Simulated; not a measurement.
# The cost of calculations on InAlSnNH3

InAlSnNH3 has 7 atoms, and is taken here as neutral and with spin multiplicity 1. A run at the CCSD(T)/def2-SVP level (99 basis functions) needed 12 s, on 1 thread of an Intel Xeon 6975P-C (Granite Rapids). Every run below took under a minute.

Neighbour distances include: In–Sn 3.34 Å, Sn–N 2.05 Å, In–N 2.22 Å, Al–N 1.79 Å. Single points, computed with an electronic-structure code. Settings: core potential. Hardware for each run: 1 thread of an Intel Xeon 6975P-C (Granite Rapids).

| Method | Basis | Energy (hartree) | Correlation energy (hartree) | HOMO–LUMO gap (eV) | Dipole (D) | Wall time | Notes |
| --- | --- | --- | --- | --- | --- | --- | --- |
| PBE0 | def2-TZVPD (219 functions) | −703.32632 | – | 3.97 | 1.23 | 11 s | also forces |
| MP2 | def2-TZVPP (215 functions) | −701.64119 | −0.88781 | – | – | 9.3 s | 14 frozen orbitals |
| CCSD(T) | def2-SVP (99 functions) | −701.05366 | −0.46536 | – | – | 12 s | 14 frozen orbitals |

No ratio to PBE0/def2-TZVPD is drawn for MP2/def2-TZVPP or CCSD(T)/def2-SVP, since the runs differ in settings.

Another geometry was used too. Neighbour distances include: In–Sn 3.42 Å, Sn–N 1.99 Å, In–N 2.36 Å, Al–N 1.78 Å. Single point, computed with an electronic-structure code. Settings: def2-SVP (99 functions); no search from other starts; core potential. r²SCAN-D4 took 2.0 s on 1 thread of an Intel Xeon 6975P-C (Granite Rapids). Result: energy −703.42055 hartree, HOMO–LUMO gap 2.67 eV.

The CCSD(T)/def2-SVP run was launched with `dft run input.yaml --threads 1 --pin off --max-ram 2610MiB --events-out events.jsonl --progress --plain --runs-dir runs`.

Each time is the wall time of a single run on a shared host, where other jobs can slow it. The times of the program are those of a development build of December 2026. Unless noted, its times include a search for a lower state from other starts. The results hold for the settings shown, and need not be converged.
